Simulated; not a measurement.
# How long does HSE06 take for Si16C14?

The system is a supercell of composition Si16C14. A run at the HSE06 level (30 atoms, 1×1×1 shifted k mesh) needed 30 s, on 8 threads of an Arm Neoverse V1, building on an earlier run. Every run below took under a minute.

Cell: 30 atoms, edges of 6.188, 6.188 and 10.129 Å, angles of 90°, 90° and 120°, 11.20 Å³ per atom. Single points with forces, run with an electronic-structure code. Settings: a 1×1×1 shifted k mesh; spin-polarised; total moment held. Each one ran with 8 threads of an Arm Neoverse V1.

| Method | Basis | Gap (eV) | Largest force (eV/Å) | Net moment (μB) | Wall time | Notes |
| --- | --- | --- | --- | --- | --- | --- |
| LDA | PAW (an earlier set), 420 eV | 0.12 | 0.260 | 2.00 | 2.9 s |  |
| PBE | PAW (an earlier set), 550 eV | 0.31 | 0.019 | 2.00 | 4.7 s |  |
| r²SCAN | PAW (an earlier set), 500 eV | 0.65 | 0.252 | 2.00 | 6.6 s |  |
| HSE06 | PAW (an earlier set), 420 eV | – | 0.260 | – | 30 s | started from an earlier run; also populations, field gradients and analysis of states |

No ratio to PBE is drawn for r²SCAN or HSE06, since the runs differ in settings. At one k point in this cell, the results of HSE06 may be off.

The HSE06 run was launched with `dft run input.yaml --threads 8 --pin off --max-ram 19783MiB --backend cpu --events-out ev --progress --plain --runs-dir out`.

Times are wall-clock times, each measured once on a shared host, where other jobs can slow it. The times of the program are those of a development build of December 2026. With spin, its times can include a search for a lower state. Gaps lie between the cell's highest filled and lowest empty level on the k mesh. The 1×1×1 mesh is coarse, and a denser one would cost more. Results belong to these settings; their convergence is not shown here.
